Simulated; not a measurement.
# What HF and r²SCAN cost for AlBSi2H7

AlBSi2H7 (SMILES [AlH2][BH-]([SiH2+])[SiH2+]) has 11 atoms, and is taken here with a charge of +1 and with spin multiplicity 1. A run at the r²SCAN-D4/def2-SVP level (103 basis functions) needed 3.6 s, on 1 thread of an Intel Xeon Platinum 8259CL (Cascade Lake).

Neighbour distances include: B–Si 1.93 Å, Al–B 2.17 Å, Si–H 1.47 Å, Al–H 1.55 Å. Single points, computed with an electronic-structure code. Each one ran with 1 thread of an Intel Xeon Platinum 8259CL (Cascade Lake).
- r²SCAN-D4 (def2-SVP, 103 functions; no search from other starts): 3.6 s; energy −849.74451 hartree, HOMO–LUMO gap 3.03 eV
- HF (STO-3G, 39 functions): 0.40 s; energy −838.44175 hartree

No ratio is drawn from the two times, since the runs differ in settings.

The r²SCAN-D4/def2-SVP run was launched with `dft run input.yaml --threads 1 --pin off --max-ram 2610MiB --events-out events.jsonl --progress --plain --runs-dir runs`.

Times are wall-clock times, each measured once on a shared host, where other jobs can slow it. The times of the program are those of a development build of December 2026. Unless noted, its times include a search for a lower state from other starts. The results hold for the settings shown, and need not be converged.
